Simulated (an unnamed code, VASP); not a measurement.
Sn23O49 at 2 levels of theory: results, times and hardware

The system is a supercell of composition Sn23O49 with a charge of +2 per cell. A run at the HSE06 level (72 atoms, 1×1×1 shifted k mesh) needed 46 s in the unnamed code, on one NVIDIA GB300 GPU and 8 threads of an Arm Neoverse V2.

Cell: 72 atoms, edges of 9.538, 9.538 and 9.636 Å, angles of 90°, 12.18 Å³ per atom. Single point with forces, populations and analysis of states, run with the unnamed code. Settings: plane waves to 420 eV with PAW; a 1×1×1 shifted k mesh; no spin polarisation; symmetry off. HSE06 took 46 s on one NVIDIA GB300 GPU and 8 threads of an Arm Neoverse V2. Result: gap 0.43 eV, largest force 1.505 eV/Å.

At one k point in this cell, the results of HSE06 may be off. The forces show that the atoms are well away from equilibrium.

The cell is the same as above. Single point with forces, stress and fields on a grid, run with VASP 6.6.1. Settings: plane waves to 520 eV with PAW (O, Sn_d); a 1×1×1 shifted k mesh; no spin polarisation; symmetry off. PBEsol result: largest force 0.488 eV/Å.

The HSE06 run was launched with:
    dft run in.yaml --threads 8 --pin off --max-ram 118750MiB --runs-dir r --events-out ev --progress --plain --backend cuda --devices 0,

Times are wall-clock times, each measured once on a shared host, where other jobs can slow it. Other jobs may have used the GPU too. The times of the unnamed code are those of a development build of December 2026. Gaps lie between the cell's highest filled and lowest empty level on the k mesh. The results hold for the settings shown, and need not be converged.
